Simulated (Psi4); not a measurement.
# The cost of calculations on AlF4

AlF4 (SMILES [F][Al-]([F])([F])[F]) has 5 atoms, and is taken here with a charge of −1 and with spin multiplicity 3, which need not be its ground state. A run at the MP3/6-311+G** level (118 basis functions) finished in 94 s in Psi4, on 1 thread of an Intel Xeon Platinum 8175M (Skylake). Every run below took under five minutes.

Neighbour distances: Al–F 1.69 Å. Single points, run with Psi4 1.11. Settings: 6-311+G** (118 functions); unrestricted.

| Method | Energy (hartree) | Correlation energy (hartree) | Wall time | Hardware | Notes |
| --- | --- | --- | --- | --- | --- |
| PBE | −641.55619 | – | 47 s | 1 thread, Intel Xeon 6975P-C (Granite Rapids) |  |
| r²SCAN | −641.86607 | – | 2.1 min | 1 thread, Intel Xeon 6975P-C (Granite Rapids) |  |
| HF | −639.80877 | – | 9.0 s | 1 thread, AMD EPYC 7B13 (Zen 3) |  |
| B3LYP | −642.06511 | – | 65 s | 1 thread, Intel Xeon Platinum 8259CL (Cascade Lake) |  |
| PBE0 | −641.53134 | – | 91 s | 1 thread, Intel Xeon Platinum 8259CL (Cascade Lake) |  |
| ωB97X | −641.91025 | – | 3.6 min | 1 thread, Intel Xeon Platinum 8488C (Sapphire Rapids) | also forces |
| DSD-PBEP86 | −641.13971 | – | 3.2 min | 1 thread, Intel Xeon Platinum 8175M (Skylake) | 9 frozen orbitals; density fitting for correlation |
| MP2 | −640.74702 | −0.93825 | 24 s | 1 thread, AMD EPYC 7B13 (Zen 3) | 9 frozen orbitals |
| MP3 | −640.71796 | −0.90920 | 94 s | 1 thread, Intel Xeon Platinum 8175M (Skylake) | 9 frozen orbitals |

No ratio to PBE is drawn for the higher levels, since the runs differ in hardware or settings. The highest filled level lies above zero in at least one run, where the extra charge is then held only by the finite basis.

The MP3 run was launched with `psi4 -n 1 calc.inp calc.out`.

Each time is the wall time of a single run on a host shared with other jobs, which makes it rough. Results belong to these settings; their convergence is not shown here.
